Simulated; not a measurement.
# Al5As5 at 3 levels of theory: results, times and hardware

Al5As5 has 10 atoms, and is taken here as neutral and with spin multiplicity 3, which need not be its ground state. A run at the PBE0-D4/def2-SVP level (250 basis functions) needed 43 s, on 4 threads of an Arm Neoverse V1. Every run below took under a minute.

Neighbour distances: As–As 2.48 to 2.62 Å, Al–As 2.48 to 2.93 Å, Al–Al 2.61 to 3.01 Å. Single points, computed with an electronic-structure code. Settings: def2-SVP (250 functions); unrestricted; no search from other starts. Hardware for each run: 4 threads of an Arm Neoverse V1.
- PBE-D4 (started from an earlier run): 18 s; energy −12387.69533 hartree
- r²SCAN-D4 (started from an earlier run): 58 s; energy −12389.84181 hartree
- PBE0-D4: 43 s; energy −12388.09515 hartree

No ratio to PBE-D4 is drawn for r²SCAN-D4 or PBE0-D4, because of different settings or a start from an earlier run.

The PBE0-D4 run was launched with `dft run in.yaml --threads 4 --pin off --events-out ev --progress --plain --max-ram 6963MiB`.

Each time is the wall time of a single run on a shared host, where other jobs can slow it. The times of the program are those of a development build of December 2026. Results belong to these settings; their convergence is not shown here.
